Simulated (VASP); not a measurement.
# K2Ni at 2 levels of theory: results, times and hardware

The system is a crystal of composition K2Ni. A relaxation of cell and atoms at the r²SCAN level (3 atoms, 5×5×5 k mesh) finished in 37 min in VASP, with 1 MPI rank on an Intel Xeon.

Starting cell: 3 atoms, space group Fm-3m, edges of 5.532 Å, angles of 60°, 39.90 Å³ per atom. Relaxation of cell and atoms, run with VASP 6.6.1. Settings: plane waves to 600 eV with PAW (K_sv, Ni); a 10×10×10 k mesh; no spin polarisation. PBE took 16 min with 1 MPI rank on an Intel Xeon 6975P-C (Granite Rapids). Result: relaxed volume 39.98 Å³/atom, no gap.

Starting cell: 3 atoms, space group Fm-3m, edges of 5.162 Å, angles of 60°, 32.42 Å³ per atom. Relaxation of cell and atoms, run with VASP 6.6.1. Further output: populations. Settings: plane waves to 660 eV with PAW (K_sv, Ni); a 5×5×5 k mesh; spin-polarised. r²SCAN took 37 min with 1 MPI rank on an Intel Xeon. Result: relaxed volume 39.07 Å³/atom.

The time of r²SCAN includes a first relaxation with PBE, which took 18 min.

Each step of the r²SCAN run was launched with `mpirun -np 1 vasp_std > vasp.out`.

Times are wall-clock times, each measured once on a host shared with other jobs, which makes it rough. Some runs may not have reached the lowest state. The results hold for the settings shown, and need not be converged.
